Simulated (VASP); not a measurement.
# What PBEsol and r²SCAN cost for Co3In2S2

The system is a crystal of composition Co3In2S2. A relaxation of cell and atoms at the r²SCAN level (7 atoms, 4×4×4 k mesh) finished in 65 min in VASP, with 1 MPI rank on an Intel Xeon.

Starting cell: 7 atoms, space group R-3m, edges of 5.425 Å, angles of 57.9°, 15.35 Å³ per atom. Relaxations of cell and atoms, run with VASP 6.6.1. Further output: populations. Settings: a 4×4×4 k mesh; spin-polarised.

| Method | Basis | Relaxed volume (Å³/atom) | Gap (eV) | Wall time | Hardware |
| --- | --- | --- | --- | --- | --- |
| PBEsol | PAW (Co, In_d, S), 600 eV | 15.16 | none | 11 min | 1 MPI rank, AMD EPYC (Zen 5) |
| r²SCAN | PAW (Co, In_d, S), 660 eV | 15.56 | none | 65 min | 1 MPI rank, Intel Xeon |

No cost ratio is given, since the runs differ in hardware and settings. The time of r²SCAN includes a first relaxation with PBE, which took 19 min.

Each step of the r²SCAN run was launched with `mpirun -np 1 vasp_std > vasp.out`.

Times are wall-clock times, each measured once on a shared host, where other jobs can slow it. Results belong to these settings; their convergence is not shown here.
